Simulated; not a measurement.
# What PBE and r²SCAN cost for K3Sr

The system is a crystal of composition K3Sr. A relaxation of cell and atoms at the r²SCAN level (8 atoms, 6×6×6 k mesh) finished in 7.1 min, on 1 thread of an Arm Neoverse V1. Every run below took under ten minutes.

Starting cell: 8 atoms, space group P6_3/mmc, edges of 9.207, 9.207 and 7.511 Å, angles of 90°, 90° and 120°, 68.92 Å³ per atom. Relaxations of cell and atoms, computed with an electronic-structure code. Settings: a 6×6×6 k mesh; no spin polarisation. Hardware for each run: 1 thread of an Arm Neoverse V1.
- PBE (plane waves to 420 eV with PAW): 3.8 min; relaxed volume 68.84 Å³/atom, no gap
- r²SCAN (plane waves to 500 eV with PAW): 7.1 min; relaxed volume 70.90 Å³/atom, no gap

No ratio is drawn from the two times, since the runs differ in settings.

The r²SCAN run was launched with `dft run input.yaml --threads 1 --pin off --max-ram 2560MiB --backend cpu --events-out ev --progress --plain --runs-dir out`.

Each time is the wall time of a single run on a shared host, where other jobs can slow it. The program was a development build of December 2026, and later builds may differ in speed. Results belong to these settings; their convergence is not shown here.
